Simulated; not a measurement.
# MgSi48C47 at 2 levels of theory: results, times and hardware

The system is a supercell of composition MgSi48C47 with a charge of −2 per cell. A run at the HSE06 level (96 atoms, 1×1×1 shifted k mesh) finished in 54 s, on one NVIDIA H100 GPU and 2 threads of an AMD EPYC 7R13 (Zen 3).

Cell: 96 atoms, edges of 9.234, 10.663 and 10.076 Å, angles of 90°, 10.33 Å³ per atom. Single point with forces, populations and analysis of states, computed with an electronic-structure code. Settings: plane waves to 420 eV with PAW; a 1×1×1 shifted k mesh; no spin polarisation; symmetry off. HSE06 took 54 s on one NVIDIA H100 GPU and 2 threads of an AMD EPYC 7R13 (Zen 3). Result: largest force 0.204 eV/Å.

At one k point in this cell, the results of HSE06 may be off.

Starting cell: 96 atoms, edges of 9.234, 10.663 and 10.076 Å, angles of 90°, 10.33 Å³ per atom. Its atoms' positions may differ from those above. Relaxation of the atoms, computed with an electronic-structure code. Further output: populations. Settings: plane waves to 420 eV with PAW; a 1×1×1 shifted k mesh; no spin polarisation; symmetry off. PBEsol took 53 s on one NVIDIA H100 GPU and 2 threads of an AMD EPYC 7R13 (Zen 3). Result: gap 0.72 eV.

The HSE06 run was launched with `dft run in.yaml --threads 2 --pin off --max-ram 30400MiB --runs-dir r --events-out ev --progress --plain --backend cuda --devices 0, --max-vram 18GiB`.

Each time is the wall time of a single run on a shared host, where other jobs can slow it. Other jobs may have used the GPU too. The program was a development build of December 2026, and later builds may differ in speed. Gaps lie between the cell's highest filled and lowest empty level on the k mesh. Results belong to these settings; their convergence is not shown here.
